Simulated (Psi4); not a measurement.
# GeH3S at 4 levels of theory: results, times and hardware

GeH3S (SMILES [SH][GeH2]) has 5 atoms, and is taken here as neutral and with spin multiplicity 4, which need not be its ground state. A run at the CCSD/def2-TZVP level (103 basis functions) took 1.8 min in Psi4, on 1 thread of an AMD EPYC 9R45 (Zen 5). Every run below took under five minutes.

Neighbour distances: Ge–S 2.22 Å, Ge–H 1.55 Å, S–H 1.34 Å. Single points, computed with Psi4 1.11. Settings: def2-TZVP (103 functions); unrestricted.

| Method | Energy (hartree) | Correlation energy (hartree) | Dipole (D) | Wall time | Hardware | Notes |
| --- | --- | --- | --- | --- | --- | --- |
| M06-L | −2476.70816 | – | 0.89 | 3.5 min | 1 thread, Intel Xeon at 2.5 GHz (Skylake/Cascade Lake) | also forces |
| B3LYP | −2476.84486 | – | 0.75 | 1.8 min | 1 thread, Intel Xeon at 2.5 GHz (Skylake/Cascade Lake) | also forces |
| PBE0 | −2476.37535 | – | 1.13 | 1.8 min | 1 thread, Intel Xeon at 2.5 GHz (Skylake/Cascade Lake) | also forces |
| CCSD | −2474.86546 | −0.42261 | – | 1.8 min | 1 thread, AMD EPYC 9R45 (Zen 5) | 14 frozen orbitals |

No ratio to M06-L is drawn for B3LYP, PBE0 or CCSD, since the runs differ in hardware or settings.

The CCSD run was launched with `python job.py`.

Each time is the wall time of a single run on a host shared with other jobs, which makes it rough. The results hold for the settings shown, and need not be converged.
